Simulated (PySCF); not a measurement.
# Timings for C6H12BP: KT3 and PBE0

C6H12BP (SMILES [BH3-][P+]1(C#CC)CCC1) has 20 atoms, and is taken here as neutral and with spin multiplicity 1. An NMR calculation at the PBE0/pcSseg-1 level (203 basis functions) needed 35 s in PySCF, on 1 thread of an Arm Neoverse V1. Every run below took under a minute.

Neighbour distances include: C–P 1.75 to 1.85 Å, B–P 1.90 Å, C–C 1.22 to 1.54 Å, C–H 1.10 Å. NMR calculations, computed with PySCF 2.14.0 (with in-house routines). Settings: pcSseg-1 (203 functions); density fitting. Each one ran with 1 thread of an Arm Neoverse V1.

| Method | Mean C shielding (ppm) | Mean H shielding (ppm) | HOMO–LUMO gap (eV) | Wall time | Notes |
| --- | --- | --- | --- | --- | --- |
| KT3 | 137.2 | 29.33 | 5.00 | 50 s |  |
| PBE0 | 137.3 | 29.30 | 7.14 | 35 s | continuum solvent, chloroform |

No cost ratio is given, since the runs differ in settings.

Each time is the wall time of a single run on a host shared with other jobs, which makes it rough. Results belong to these settings; their convergence is not shown here.
